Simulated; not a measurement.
BGePH: results and run times by method

BGePH has 4 atoms, and is taken here with a charge of +1 and with spin multiplicity 5, which need not be its ground state. A run at the CCSDT(Q)/cc-pVDZ level (64 basis functions) finished in 93 s, on 1 thread of an Arm Neoverse V2. Every run below took under five minutes.

Neighbour distances: B–Ge 1.96 Å, B–P 1.91 Å, P–H 1.43 Å. Single points, computed with an electronic-structure code. Settings: cc-pVDZ (64 functions); unrestricted. Hardware for each run: 1 thread of an Arm Neoverse V2.

Method    Energy (hartree)  Correlation energy (hartree)  Wall time  Notes
PBE       −2442.81486       –                             2.0 s
r²SCAN    −2443.27109       –                             6.5 s
HF        −2440.95592       –                             3.5 s
HSE06     −2442.88921       –                             3.0 s
PBE0      −2442.89609       –                             2.8 s
ωB97M-V   −2443.16726       –                             14 s
B2PLYP    −2442.74303       –                             3.6 s      20 frozen orbitals
RPA@PBE   −2441.32487       −0.41406                      3.4 s      20 frozen orbitals
CCSD(T)   −2441.20732       −0.25140                      8.5 s      20 frozen orbitals
CCSDT(Q)  −2441.21103       −0.25511                      93 s       20 frozen orbitals

No ratio to PBE is drawn for the higher levels, because of searches for a lower state. CCSDT(Q) lies 3.71 millihartree below CCSD(T). The T1 diagnostic reaches 0.051, so coupled cluster is less dependable here than usual.

The CCSDT(Q) run was launched with:
    dft run in.yaml --threads 1 --pin off --events-out ev --progress --plain --max-ram 2393MiB

Times are wall-clock times, each measured once on a host shared with other jobs, which makes it rough. The times of the program are those of a development build of December 2026. Unless noted, its times include a search for a lower state from other starts. The results hold for the settings shown, and need not be converged.
